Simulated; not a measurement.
# Timings for C4H4BrCl: HF and r²SCAN

C4H4BrCl (SMILES CC1=C(Br)C1Cl) has 10 atoms, and is taken here as neutral and with spin multiplicity 1. A run at the r²SCAN-D4/def2-SVP level (126 basis functions) finished in 3.9 s, on 2 threads of an Intel Xeon at 2.7 GHz. Every run below took under ten seconds.

Neighbour distances: C–Br 1.85 Å, C–Cl 1.79 Å, C–C 1.31 to 1.50 Å, C–H 1.08 to 1.09 Å. Single points, run with an electronic-structure code. Hardware for each run: 2 threads of an Intel Xeon at 2.7 GHz.

| Method | Basis | Energy (hartree) | Wall time | Notes |
| --- | --- | --- | --- | --- |
| r²SCAN-D4 | def2-SVP (126 functions) | −3188.41032 | 3.9 s | no search from other starts |
| HF | STO-3G (51 functions) | −3151.10363 | 0.84 s |  |

No cost ratio is given, since the runs differ in settings.

The r²SCAN-D4/def2-SVP run was launched with `dft run input.yaml --threads 2 --pin off --max-ram 4350MiB --events-out events.jsonl --progress --plain --runs-dir runs`.

Each time is the wall time of a single run on a host shared with other jobs, which makes it rough. The times of the program are those of a development build of December 2026. Unless noted, its times include a search for a lower state from other starts. The results hold for the settings shown, and need not be converged.
